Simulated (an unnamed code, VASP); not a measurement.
# AlSi7C7N: results and run times by method

The system is a periodic cell of composition AlSi7C7N. A run at the HSE06 level (96 atoms, 1×1×1 k mesh) took 4.2 min in VASP, on one NVIDIA H100 GPU and 1 MPI rank on an Intel Xeon Platinum 8481C (Sapphire Rapids).

Cell: 96 atoms, space group P1, edges of 9.248, 10.694 and 10.092 Å, angles of 90°, 10.40 Å³ per atom. Single point with forces, stress and fields on a grid, computed with VASP 6.6.1. Settings: plane waves to 520 eV with PAW (Al, C, N, Si); a 1×1×1 k mesh; no spin polarisation. HSE06 (PRECFOCK = Fast) took 4.2 min on one NVIDIA H100 GPU and 1 MPI rank on an Intel Xeon Platinum 8481C (Sapphire Rapids). Result: gap 2.72 eV, pressure −1.7 GPa, largest force 0.259 eV/Å.

The time of HSE06 includes a first step with PBE, which took 50 s.

Starting cell: 96 atoms, space group P1, edges of 9.242, 10.671 and 10.080 Å, angles of 90°, 10.35 Å³ per atom. Relaxation of the atoms and part of the cell, computed with the unnamed code. Further output: populations. Settings: plane waves to 420 eV with PAW; a 1×1×1 shifted k mesh; no spin polarisation; symmetry off; PBEsol. Result: relaxed volume 10.40 Å³/atom, gap 2.29 eV.

Each step of the HSE06 run was launched with `mpirun -np 1 vasp_gam > vasp.out`.

Times are wall-clock times, each measured once on a host shared with other jobs, which makes it rough. Other jobs may have used the GPU too. The unnamed code was a development build of December 2026. Gaps are read on the k mesh, which can miss the band edges. The results hold for the settings shown, and need not be converged.
